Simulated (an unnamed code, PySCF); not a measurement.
# C4H5ClGe at 8 levels of theory: results, times and hardware

C4H5ClGe (SMILES Cl[C]1=CC=[CH][GeH2]1) has 11 atoms, and is taken here as neutral and with spin multiplicity 1.

Neighbour distances include: Ge–C 1.94 to 1.96 Å, C–Cl 1.72 Å, C–C 1.35 to 1.48 Å, Ge–H 1.54 Å. NMR calculations, computed with PySCF 2.14.0 (with in-house routines). Settings: pcSseg-1 (158 functions); density fitting. Each one ran with 1 thread of an Arm Neoverse V1.

| Method | Mean C shielding (ppm) | Mean H shielding (ppm) | HOMO–LUMO gap (eV) | Wall time |
| --- | --- | --- | --- | --- |
| KT3 | 48.2 | 25.71 | 3.14 | 25 s |
| PBE | 34.8 | 25.36 | 3.11 | 25 s |
| B3LYP | 31.3 | 25.63 | 4.59 | 19 s |
| CAM-B3LYP | 32.1 | 25.55 | 7.35 | 26 s |
| PBE0 | 37.2 | 25.42 | 4.99 | 18 s |

With matching settings and hardware, PBE0 took about 0.72 times as long as PBE. A ratio under one can come from fewer iterations or a quieter host.

Another geometry was used too. Neighbour distances include: Ge–C 1.94 to 1.96 Å, C–Cl 1.73 Å, C–C 1.35 to 1.47 Å, Ge–H 1.53 Å. Single points, run with the unnamed code. Hardware for each run: 4 threads of an Arm Neoverse V1.

| Method | Basis | Energy (hartree) | Correlation energy (hartree) | Notes |
| --- | --- | --- | --- | --- |
| MP2 | def2-TZVPP (284 functions) | −2690.33905 | −1.07556 | 18 frozen orbitals |
| CCSD(T) | def2-SVP (131 functions) | −2689.63097 | −0.96101 | 18 frozen orbitals |

Another geometry was used too. Neighbour distances include: Ge–C 1.95 to 1.96 Å, C–Cl 1.71 Å, C–C 1.34 to 1.46 Å, Ge–H 1.50 Å. Single point, computed with the unnamed code. Settings: def2-SVP (131 functions); no search from other starts. r²SCAN-D4 result: energy −2691.93898 hartree.

The CCSD(T)/def2-SVP run was launched with `dft run input.yaml --threads 4 --pin off --max-ram 7830MiB --events-out events.jsonl --progress --plain --runs-dir runs`.

Each time is the wall time of a single run on a host shared with other jobs, which makes it rough. The unnamed code was a development build of December 2026. The results hold for the settings shown, and need not be converged.
